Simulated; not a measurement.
# The cost of calculations on Ge2H6F2

Ge2H6F2 has 10 atoms, and is taken here as neutral and with spin multiplicity 1. A geometry optimisation at the B3LYP-D4/def2-SVP level (122 basis functions) needed 36 s, on 4 threads of an Arm Neoverse V2. Every run below took under five minutes.

Neighbour distances at the start: Ge–Ge 2.41 Å, Ge–F 1.75 Å, Ge–H 1.54 to 1.55 Å, H–H 0.72 Å. No bond of normal length joins Ge2H4F2 and H2, which come within 2.27 Å. Geometry optimisation, run with an electronic-structure code. Settings: def2-SVP (122 functions). B3LYP-D4 took 36 s on 4 threads of an Arm Neoverse V2. Result: energy −4356.76466 hartree, dipole 2.99 D.

Neighbour distances at the start: Ge–Ge 2.41 Å, Ge–F 1.72 Å, Ge–H 1.52 to 1.53 Å, H–H 0.71 Å. No bond of normal length joins Ge2H4F2 and H2, which come within 2.51 Å. Geometry optimisation, run with an electronic-structure code. Settings: def2-SVP (122 functions). HF took 61 s on 2 threads of an Arm Neoverse V2. Result: energy −4352.45399 hartree, dipole 3.39 D.

The B3LYP-D4 run was launched with `dft run input.yaml --threads 4 --pin off --max-ram 5120MiB --backend cpu --events-out ev --progress --plain --runs-dir out`.

Each time is the wall time of a single run on a host shared with other jobs, which makes it rough. The program was a development build of December 2026, and later builds may differ in speed. Unless noted, its times include a search for a lower state from other starts. The results hold for the settings shown, and need not be converged.
